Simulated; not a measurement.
# CH5FOSi: results and run times by method

CH5FOSi (SMILES [CH2][SiH]([OH2+])F) has 9 atoms, and is taken here with a charge of +1 and with spin multiplicity 2. A run at the CCSD(T)/def2-SVP level (85 basis functions) needed 19 s, on 2 threads of an Intel Xeon at 2.5 GHz (Skylake/Cascade Lake). Every run below took under a minute.

Neighbour distances include: Si–F 1.60 Å, Si–O 1.87 Å, Si–C 1.81 Å, Si–H 1.47 Å. Single points, run with an electronic-structure code. Settings: unrestricted. Each one ran with 2 threads of an Intel Xeon at 2.5 GHz (Skylake/Cascade Lake).

| Method | Basis | Energy (hartree) | Correlation energy (hartree) | Wall time | Notes |
| --- | --- | --- | --- | --- | --- |
| PBE0 | def2-TZVPD (205 functions) | −505.18675 | – | 14 s | also forces |
| MP2 | def2-TZVPP (205 functions) | −504.67355 | −0.74592 | 8.7 s | 8 frozen orbitals |
| CCSD(T) | def2-SVP (85 functions) | −504.17596 | −0.62887 | 19 s | 8 frozen orbitals |

No ratio to PBE0/def2-TZVPD is drawn for MP2/def2-TZVPP or CCSD(T)/def2-SVP, since the runs differ in settings.

Another geometry was used too. Neighbour distances include: Si–F 1.59 Å, Si–O 1.91 Å, Si–C 1.83 Å, Si–H 1.44 Å. Single point, run with an electronic-structure code. Settings: def2-SVP (85 functions); unrestricted; no search from other starts. r²SCAN-D4 took 5.7 s on 2 threads of an Intel Xeon at 2.5 GHz (Skylake/Cascade Lake). Result: energy −505.03132 hartree.

The CCSD(T)/def2-SVP run was launched with `dft run input.yaml --threads 2 --pin off --max-ram 4350MiB --events-out events.jsonl --progress --plain --runs-dir runs`.

Each time is the wall time of a single run on a host shared with other jobs, which makes it rough. The times of the program are those of a development build of December 2026. Unless noted, its times include a search for a lower state from other starts. The results hold for the settings shown, and need not be converged.
